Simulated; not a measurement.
# What PBE and r²SCAN cost for KHg3

The system is a crystal of composition KHg3. A relaxation of cell and atoms at the r²SCAN level (4 atoms, 12×12×12 k mesh) took 3.8 min, on 1 thread of an Intel Xeon 6975P-C (Granite Rapids).

Starting cell: 4 atoms, space group I4/mmm, edges of 5.822 Å, angles of 128.1°, 128.1° and 76.5°, 29.72 Å³ per atom. Relaxations of cell and atoms, computed with an electronic-structure code. Settings: no spin polarisation.

| Method | Basis | k mesh | Relaxed volume (Å³/atom) | Gap (eV) | Wall time | Hardware |
| --- | --- | --- | --- | --- | --- | --- |
| PBE | PAW, 420 eV | 14×14×14 | 31.99 | none | 12 min | 1 thread, Intel Xeon Platinum 8259CL (Cascade Lake) |
| r²SCAN | PAW, 500 eV | 12×12×12 | 29.50 | none | 3.8 min | 1 thread, Intel Xeon 6975P-C (Granite Rapids) |

No ratio is drawn from the two times, since the runs differ in hardware and settings.

The r²SCAN run was launched with `dft run input.yaml --threads 1 --pin off --max-ram 2560MiB --backend cpu --events-out ev --progress --plain --runs-dir out`.

Each time is the wall time of a single run on a shared host, where other jobs can slow it. The program was a development build of December 2026, and later builds may differ in speed. The results hold for the settings shown, and need not be converged.
